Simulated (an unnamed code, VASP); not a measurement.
# B24SiN25: results and run times by method

The system is a slab of composition B24SiN25. A run at the HSE06 level (50 atoms, 1×1×1 k mesh) needed 11 min in VASP, with 4 MPI ranks on an Intel Xeon Platinum 8559C (Emerald Rapids).

Cell: 50 atoms, edges of 12.518, 12.518 and 15.000 Å, angles of 90°, 90° and 120°. Single points with forces, stress and populations, computed with VASP 6.6.1. Settings: a 1×1×1 k mesh; spin-polarised.
- PBEsol (plane waves to 520 eV with PAW (B, N, Si)): 30 min with 1 MPI rank on an Intel Xeon; gap 1.57 eV, largest force 0.018 eV/Å, net moment 1.00 μB
- r²SCAN (plane waves to 580 eV with PAW (B, N, Si)): 94 min with 1 MPI rank on an Intel Xeon; gap 2.39 eV, largest force 0.314 eV/Å, net moment 1.00 μB
- HSE06 (plane waves to 520 eV with PAW (B, N, Si); PRECFOCK = Fast): 11 min with 4 MPI ranks on an Intel Xeon Platinum 8559C (Emerald Rapids); gap 2.89 eV, largest force 0.375 eV/Å, net moment 1.00 μB

No ratio to PBEsol is drawn for r²SCAN or HSE06, since the runs differ in hardware or settings. The gap is 1.32 eV wider with HSE06 than with PBEsol. The times of r²SCAN and HSE06 include a first step with PBE, which took 31 min and 5.2 min.

The cell is the same as above. Single points with forces, populations and analysis of states, computed with the unnamed code. Settings: a 1×1×1 k mesh; spin-polarised. Each one ran with one NVIDIA H100 GPU and 2 threads of an AMD EPYC 7R13 (Zen 3).
- r²SCAN (plane waves to 500 eV with PAW; also fields on a grid): gap 2.39 eV, largest force 0.280 eV/Å, net moment 1.00 μB
- HSE06 (plane waves to 420 eV with PAW): gap 2.85 eV, largest force 0.321 eV/Å, net moment 1.00 μB

Each step of the HSE06 (VASP) run was launched with `mpirun -np 4 vasp_gam > vasp.out`.

Each time is the wall time of a single run on a shared host, where other jobs can slow it. The unnamed code was a development build of December 2026. Gaps lie between the cell's highest filled and lowest empty level on the k mesh. Results belong to these settings; their convergence is not shown here.
